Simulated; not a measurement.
# Al2BiP at 4 levels of theory: results, times and hardware

The system is a crystal of composition Al2BiP. A run at the HSE06 level (8 atoms, 4×4×4 k mesh) needed 2.7 min, on one NVIDIA H100 GPU and 2 threads of an AMD EPYC 7R13 (Zen 3). Every run below took under five minutes.

Cell: 8 atoms, space group I-42d, edges of 7.187 Å, angles of 131.4°, 131.4° and 71.2°, 25.59 Å³ per atom. Single points with forces, stress and bands on a path, run with an electronic-structure code. Settings: no spin polarisation.
- PBE (plane waves to 420 eV with PAW; 6×6×6 mesh; also fields on a grid): 19 s on 2 threads of an AMD EPYC 7R13 (Zen 3); gap 0.94 eV, pressure 1.3 GPa, largest force 0.090 eV/Å
- r²SCAN (plane waves to 500 eV with PAW; 6×6×6 mesh): 18 s on 2 threads of an AMD EPYC 7R13 (Zen 3); gap 1.20 eV, pressure 0.0 GPa, largest force 0.001 eV/Å
- HSE06 (plane waves to 420 eV with PAW; 4×4×4 mesh): 2.7 min on one NVIDIA H100 GPU and 2 threads of an AMD EPYC 7R13 (Zen 3); gap 1.46 eV, pressure −0.3 GPa, largest force 0.027 eV/Å
- PBE0 (plane waves to 420 eV with PAW; 4×4×4 mesh; also fields on a grid): 72 s on one NVIDIA H100 GPU and 2 threads of an AMD EPYC 7R13 (Zen 3); gap 2.09 eV, pressure −0.4 GPa, largest force 0.032 eV/Å

No ratio to PBE is drawn for r²SCAN, HSE06 or PBE0, since the runs differ in hardware or settings.

Starting cell: 8 atoms, space group I-42d, edges of 7.236 Å, angles of 131.3°, 131.3° and 71.3°, 26.16 Å³ per atom. Relaxation of cell and atoms, computed with an electronic-structure code. Further output: fields on a grid. Settings: plane waves to 500 eV with PAW; a 6×6×6 k mesh; no spin polarisation. r²SCAN took 86 s on 2 threads of an AMD EPYC 7R13 (Zen 3). Result: relaxed volume 25.59 Å³/atom, gap 1.20 eV.

The r²SCAN (relaxation) run was launched with `dft run input.yaml --threads 2 --pin off --max-ram 18432MiB --backend cpu --events-out ev --progress --plain --runs-dir out`.

Times are wall-clock times, each measured once on a host shared with other jobs, which makes it rough. Other jobs may have used the GPU too. The program was a development build of December 2026, and later builds may differ in speed. Gaps are read on the k mesh, which can miss the band edges. The results hold for the settings shown, and need not be converged.
